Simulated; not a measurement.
# What HF and r²SCAN cost for AlGeHBrF

AlGeHBrF has 5 atoms, and is taken here with a charge of +1 and with spin multiplicity 2. A run at the r²SCAN-D4/def2-SVP level (101 basis functions) needed 2.6 s, on 2 threads of an Intel Xeon Platinum 8375C (Ice Lake). Every run below took under ten seconds.

Neighbour distances: Ge–Br 2.69 Å, Al–Ge 2.46 Å, Al–F 1.63 Å, Br–H 1.41 Å. Single points, run with an electronic-structure code. Settings: unrestricted. Hardware for each run: 2 threads of an Intel Xeon Platinum 8375C (Ice Lake).

| Method | Basis | Energy (hartree) | Wall time | Notes |
| --- | --- | --- | --- | --- |
| r²SCAN-D4 | def2-SVP (101 functions) | −4992.98854 | 2.6 s | no search from other starts |
| HF | STO-3G (51 functions) | −4933.89415 | 0.62 s |  |

No ratio is drawn from the two times, since the runs differ in settings.

The r²SCAN-D4/def2-SVP run was launched with `dft run input.yaml --threads 2 --pin off --max-ram 4350MiB --events-out events.jsonl --progress --plain --runs-dir runs`.

Each time is the wall time of a single run on a shared host, where other jobs can slow it. The times of the program are those of a development build of December 2026. Unless noted, its times include a search for a lower state from other starts. Results belong to these settings; their convergence is not shown here.
